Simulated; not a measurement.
The cost of calculations on C2H5BOSe

C2H5BOSe (SMILES OB1CC[Se]1) has 10 atoms, and is taken here as neutral and with spin multiplicity 1. A run at the CCSD(T)/def2-TZVPP level (242 basis functions) took 3.5 min, on 4 threads of an Arm Neoverse V1.

Neighbour distances include: C–Se 1.99 Å, B–Se 1.96 Å, B–O 1.35 Å, C–C 1.54 Å. Single points, run with an electronic-structure code. Each run used 4 threads of an Arm Neoverse V1.

Method     Basis                       Energy (hartree)  Correlation energy (hartree)  HOMO–LUMO gap (eV)  Dipole (D)  Wall time  Notes
PBE-D4     def2-TZVPP (242 functions)  −2580.40944       –                             4.56                0.37        2.7 s      also forces
r²SCAN-D4  def2-TZVPP (242 functions)  −2580.87817       –                             5.07                0.50        5.0 s      also forces
B3LYP-D4   def2-TZVPP (242 functions)  −2581.04284       –                             6.08                0.39        5.5 s      also forces
PBE0-D4    def2-TZVPP (242 functions)  −2580.50262       –                             6.58                –           3.2 s
ωB97X-V    def2-TZVPP (242 functions)  −2580.71416       –                             10.90               –           8.5 s
B2PLYP     def2-TZVPP (242 functions)  −2580.46264       –                             –                   –           6.5 s      13 frozen orbitals
MP2        def2-QZVPP (467 functions)  −2579.52478       −1.29568                      –                   –           31 s       13 frozen orbitals
CCSD(T)    def2-TZVPP (242 functions)  −2579.18599       −1.01196                      –                   –           3.5 min    13 frozen orbitals

At the same numerical settings on the same kind of machine, r²SCAN-D4/def2-TZVPP took about 1.8 times as long as PBE-D4/def2-TZVPP, and B3LYP-D4/def2-TZVPP about 2.0 times. No ratio to PBE-D4/def2-TZVPP is drawn for the other higher levels, since the runs differ in settings.

The CCSD(T)/def2-TZVPP run was launched with:
    dft run in.yaml --threads 4 --pin off --events-out ev --progress --plain --max-ram 10444MiB

Each time is the wall time of a single run on a shared host, where other jobs can slow it. The times of the program are those of a development build of December 2026. Unless noted, its times include a search for a lower state from other starts. Results belong to these settings; their convergence is not shown here.
